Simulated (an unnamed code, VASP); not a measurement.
# BiSb: PBEsol and r²SCAN

The system is a crystal of composition BiSb. A relaxation of cell and atoms at the r²SCAN+rVV10 level (2 atoms, 6×6×6 k mesh) took 4.0 min in VASP, with 1 MPI rank on an AMD EPYC (Zen 5).

Starting cell: 2 atoms, space group Pm-3m, edges of 3.834 Å, angles of 90°, 28.17 Å³ per atom. Relaxation of cell and atoms, computed with VASP 6.6.1. Settings: plane waves to 550 eV with PAW (Bi_d, Sb); a 6×6×6 k mesh; no spin polarisation. r²SCAN+rVV10 took 4.0 min with 1 MPI rank on an AMD EPYC (Zen 5). Result: relaxed volume 28.85 Å³/atom, no gap.

The time of r²SCAN+rVV10 includes a first relaxation with PBE, which took 25 s.

Starting cell: 2 atoms, space group Pm-3m, edges of 4.087 Å, angles of 90°, 34.13 Å³ per atom. Relaxation of cell and atoms, computed with the unnamed code. Settings: plane waves to 420 eV with PAW; a 6×6×6 k mesh; no spin polarisation; PBEsol on 2 threads of an AMD EPYC 7R13 (Zen 3). Result: relaxed volume 28.17 Å³/atom, no gap.

Each step of the r²SCAN+rVV10 run was launched with `mpirun -np 1 vasp_std > vasp.out`.

Times are wall-clock times, each measured once on a host shared with other jobs, which makes it rough. The unnamed code was a development build of December 2026. The results hold for the settings shown, and need not be converged.
